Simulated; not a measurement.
How long does r²SCAN take for C2H7AgSi?

C2H7AgSi has 11 atoms, and is taken here as neutral and with spin multiplicity 1. A run at the r²SCAN-D4/def2-SVP level (112 basis functions) took 2.4 s, on 2 threads of an AMD EPYC 7R43 (Zen 3). Every run below took under ten seconds.

Neighbour distances include: Ag–Si 2.49 Å, Ag–C 2.13 Å, Si–C 1.71 Å, Ag–H 1.52 to 1.84 Å. No bond of normal length joins C2H6AgSi and H, which come within 0.88 Å. Single points, run with an electronic-structure code. Each one ran with 2 threads of an AMD EPYC 7R43 (Zen 3).

Method     Basis                     Energy (hartree)  Wall time  Notes
r²SCAN-D4  def2-SVP (112 functions)  −516.44315        2.4 s      no search from other starts; core potential
HF         STO-3G (53 functions)     −5510.70040       2.2 s

No ratio is drawn from the two times, since the runs differ in settings.

The r²SCAN-D4/def2-SVP run was launched with:
    dft run input.yaml --threads 2 --pin off --max-ram 4350MiB --events-out events.jsonl --progress --plain --runs-dir runs

Times are wall-clock times, each measured once on a host shared with other jobs, which makes it rough. The times of the program are those of a development build of December 2026. Unless noted, its times include a search for a lower state from other starts. Results belong to these settings; their convergence is not shown here.
